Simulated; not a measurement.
Timings for SiAsH4: PBE, CCSDT(Q) and more

SiAsH4 has 6 atoms, and is taken here with a charge of +1 and with spin multiplicity 3, which need not be its ground state. A run at the CCSDT(Q)/cc-pVTZ level (133 basis functions) needed 70 s, on one NVIDIA H100 GPU and 2 threads of an AMD EPYC 7R13 (Zen 3).

Neighbour distances: Si–As 2.36 Å, As–H 1.52 Å, Si–H 1.49 Å. Single points, computed with an electronic-structure code. Settings: cc-pVTZ (133 functions); unrestricted.

Method    Energy (hartree)  Correlation energy (hartree)  Wall time  Hardware                                            Notes
PBE       −2526.91976       –                             6.0 s      1 × NVIDIA H100 + 2 threads, AMD EPYC 7R13 (Zen 3)
r²SCAN    −2527.37727       –                             3.6 s      1 × NVIDIA H100 + 2 threads, AMD EPYC 7R13 (Zen 3)
HF        −2525.15520       –                             4.7 s      1 thread, AMD EPYC 7R13 (Zen 3)
B3LYP     −2527.47851       –                             3.0 s      1 × NVIDIA H100 + 2 threads, AMD EPYC 7R13 (Zen 3)
PBE0      −2527.01685       –                             2.8 s      1 × NVIDIA H100 + 2 threads, AMD EPYC 7R13 (Zen 3)
ωB97M-V   −2527.24719       –                             3.0 s      1 × NVIDIA H100 + 2 threads, AMD EPYC 7R13 (Zen 3)
B2PLYP    −2526.87143       –                             3.4 s      1 × NVIDIA H100 + 2 threads, AMD EPYC 7R13 (Zen 3)  19 frozen orbitals
RPA@PBE   −2525.58348       −0.46988                      3.7 s      1 × NVIDIA H100 + 2 threads, AMD EPYC 7R13 (Zen 3)  19 frozen orbitals
CCSD(T)   −2525.42247       −0.26724                      6.5 s      1 × NVIDIA H100 + 2 threads, AMD EPYC 7R13 (Zen 3)  19 frozen orbitals
CCSDT(Q)  −2525.42441       −0.26918                      70 s       1 × NVIDIA H100 + 2 threads, AMD EPYC 7R13 (Zen 3)  19 frozen orbitals

No ratio to PBE is drawn for the higher levels, because of searches for a lower state. CCSDT(Q) lies 1.94 millihartree below CCSD(T).

The CCSDT(Q) run was launched with:
    dft run in.yaml --threads 2 --pin off --events-out ev --progress --plain --max-ram 24576MiB --backend cuda --devices 0, --max-vram 18GiB

Each time is the wall time of a single run on a shared host, where other jobs can slow it. Other jobs may have used the GPU too. The program was a development build of December 2026, and later builds may differ in speed. Unless noted, its times include a search for a lower state from other starts. The results hold for the settings shown, and need not be converged.
